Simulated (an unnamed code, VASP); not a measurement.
The cost of calculations on LuAlTe3

The system is a crystal of composition LuAlTe3. A relaxation of cell and atoms at the r²SCAN+rVV10 level (5 atoms, 4×4×4 k mesh) finished in 35 min in VASP, with 1 MPI rank on an Intel Xeon.

Starting cell: 5 atoms, space group Pm-3m, edges of 5.242 Å, angles of 90°, 28.80 Å³ per atom. Relaxation of cell and atoms, run with VASP 6.6.1. Settings: plane waves to 660 eV with PAW (Al, Lu, Te); a 4×4×4 k mesh; no spin polarisation. r²SCAN+rVV10 took 35 min with 1 MPI rank on an Intel Xeon. Result: relaxed volume 29.38 Å³/atom, no gap.

The time of r²SCAN+rVV10 includes a first relaxation with PBE, which took 9.9 min.

Starting cell: 5 atoms, space group Pm-3m, edges of 5.336 Å, angles of 90°, 30.39 Å³ per atom. Relaxation of cell and atoms, run with the unnamed code. Settings: plane waves to 420 eV with PAW; a 4×4×4 k mesh; no spin polarisation; PBEsol. Result: relaxed volume 28.80 Å³/atom, no gap.

Each step of the r²SCAN+rVV10 run was launched with:
    mpirun -np 1 vasp_std > vasp.out

Each time is the wall time of a single run on a host shared with other jobs, which makes it rough. Results belong to these settings; their convergence is not shown here.
